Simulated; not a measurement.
# C3H5FSi at 11 levels of theory: results, times and hardware

C3H5FSi (SMILES FCC1=C[SiH2]1) has 10 atoms, and is taken here as neutral and with spin multiplicity 1. A run at the CCSD(T)/def2-TZVPP level (236 basis functions) needed 1.7 min, on 4 threads of an Arm Neoverse V2. Every run below took under five minutes.

Neighbour distances include: Si–C 1.80 to 1.81 Å, C–F 1.38 Å, C–C 1.33 to 1.47 Å, Si–H 1.48 Å. Single points, run with an electronic-structure code. Each one ran with 4 threads of an Arm Neoverse V2.

| Method | Basis | Energy (hartree) | Correlation energy (hartree) | HOMO–LUMO gap (eV) | Dipole (D) | Wall time | Notes |
| --- | --- | --- | --- | --- | --- | --- | --- |
| BLYP-D4 | def2-TZVPP (236 functions) | −506.62912 | – | 5.02 | – | 1.7 s |  |
| revPBE-D4 | def2-TZVPP (236 functions) | −506.57469 | – | 5.03 | – | 1.8 s |  |
| B97M-V | def2-TZVPP (236 functions) | −506.57485 | – | 5.60 | – | 7.5 s |  |
| r²SCAN-D4 | def2-TZVPP (236 functions) | −506.54049 | – | 5.46 | 1.80 | 3.8 s | also forces |
| HSE06-D4 | def2-TZVPP (236 functions) | −506.30577 | – | 6.43 | – | 2.5 s |  |
| LC-ωPBE | def2-TZVPP (236 functions) | −506.44931 | – | 12.23 | – | 2.0 s |  |
| PBE0-D4 | def2-TZVPP (236 functions) | −506.32368 | – | 7.22 | – | 2.4 s |  |
| B2PLYP | def2-TZVPP (236 functions) | −506.39656 | – | – | – | 4.3 s | 9 frozen orbitals |
| MP2 | def2-QZVPP (448 functions) | −505.83009 | −0.90804 | – | – | 18 s | 9 frozen orbitals |
| RPA@PBE | def2-TZVPP (236 functions) | −506.22323 | −1.37707 | – | – | 4.6 s | 9 frozen orbitals |
| CCSD(T) | def2-TZVPP (236 functions) | −505.82014 | −0.91651 | – | – | 1.7 min | 9 frozen orbitals |

On like hardware and at like settings, B2PLYP/def2-TZVPP took about 2.5 times as long as BLYP-D4/def2-TZVPP, RPA@PBE/def2-TZVPP about 2.7 times and CCSD(T)/def2-TZVPP about 59 times. No ratio to BLYP-D4/def2-TZVPP is drawn for r²SCAN-D4/def2-TZVPP or MP2/def2-QZVPP, since the runs differ in settings.

The CCSD(T)/def2-TZVPP run was launched with `dft run in.yaml --threads 4 --pin off --events-out ev --progress --plain --max-ram 10444MiB`.

Each time is the wall time of a single run on a shared host, where other jobs can slow it. The program was a development build of December 2026, and later builds may differ in speed. Unless noted, its times include a search for a lower state from other starts. Results belong to these settings; their convergence is not shown here.
